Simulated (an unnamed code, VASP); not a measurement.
# How long does HSE06 take for VOBr?

The system is a crystal of composition VOBr. A run at the HSE06 level (6 atoms, 4×3×2 k mesh) finished in 38 min in VASP, with 1 MPI rank on an Intel Xeon 6975P-C (Granite Rapids).

Cell: 6 atoms, space group Pmmn, edges of 3.380, 3.775 and 8.425 Å, angles of 90°, 17.92 Å³ per atom. Single points with forces, stress and populations, run with VASP 6.6.1. Settings: spin-polarised.
- PBE-D3(BJ) (plane waves to 520 eV with PAW (Br, O, V_sv); 6×6×2 mesh): 3.0 min with 1 MPI rank on an AMD EPYC 9R45 (Zen 5); no gap, pressure −0.1 GPa, largest force 0.318 eV/Å, net moment 4.00 μB
- r²SCAN (plane waves to 660 eV with PAW (Br, O, V_sv); 6×6×2 mesh; also fields on a grid): 11 min with 1 MPI rank on an Intel Xeon; gap 0.23 eV, pressure 1.8 GPa, largest force 0.571 eV/Å, net moment 4.00 μB
- HSE06 (plane waves to 450 eV with PAW (Br, O, V_sv); 4×3×2 mesh; PRECFOCK = Fast): 38 min with 1 MPI rank on an Intel Xeon 6975P-C (Granite Rapids); gap 2.53 eV, largest force 0.424 eV/Å, net moment 0.00 μB

No ratio to PBE-D3(BJ) is drawn for r²SCAN or HSE06, since the runs differ in hardware and settings. The times of r²SCAN and HSE06 include a first step with PBE, which took 3.5 min and 35 s.

The starting cell is the same as above. Relaxations of cell and atoms, computed with the unnamed code. Further output: populations and fields on a grid. Settings: a 10×10×4 k mesh; spin-polarised. Each run used 1 thread of an Arm Neoverse V1.
- PBEsol (plane waves to 420 eV with PAW): relaxed volume 18.01 Å³/atom, no gap, net moment 4.00 μB
- r²SCAN (plane waves to 500 eV with PAW): relaxed volume 18.70 Å³/atom, gap 0.25 eV, net moment 4.00 μB

Each step of the HSE06 run was launched with `mpirun -np 1 vasp_std > vasp.out`.

Times are wall-clock times, each measured once on a host shared with other jobs, which makes it rough. The unnamed code was a development build of December 2026. Gaps are read on the k mesh, which can miss the band edges. Some runs may not have reached the lowest state. The results hold for the settings shown, and need not be converged.
